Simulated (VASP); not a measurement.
# The cost of calculations on Cs3Rb3B

The system is a crystal of composition Cs3Rb3B. A run at the r²SCAN level (7 atoms, 6×6×6 k mesh) finished in 70 min in VASP, with 1 MPI rank on an Intel Xeon (Emerald Rapids).

Cell: 7 atoms, space group R3m, edges of 8.839 Å, angles of 108°, 79.73 Å³ per atom. Single points with forces and stress, run with VASP 6.6.1. Settings: a 6×6×6 k mesh; no spin polarisation.

| Method | Basis | Gap (eV) | Pressure (GPa) | Largest force (eV/Å) | Wall time | Hardware |
| --- | --- | --- | --- | --- | --- | --- |
| PBE | PAW (B, Cs_sv, Rb_sv), 500 eV | none | 0.0 | 0.011 | 11 min | 1 MPI rank, AMD EPYC (Zen 5) |
| r²SCAN | PAW (B, Cs_sv, Rb_sv), 550 eV | none | 0.0 | 0.033 | 70 min | 1 MPI rank, Intel Xeon (Emerald Rapids) |

No ratio is drawn from the two times, since the runs differ in hardware and settings. The time of r²SCAN includes a first step with PBE, which took 16 min.

Each step of the r²SCAN run was launched with `mpirun -np 1 vasp_std > vasp.out`.

Times are wall-clock times, each measured once on a host shared with other jobs, which makes it rough. The results hold for the settings shown, and need not be converged.
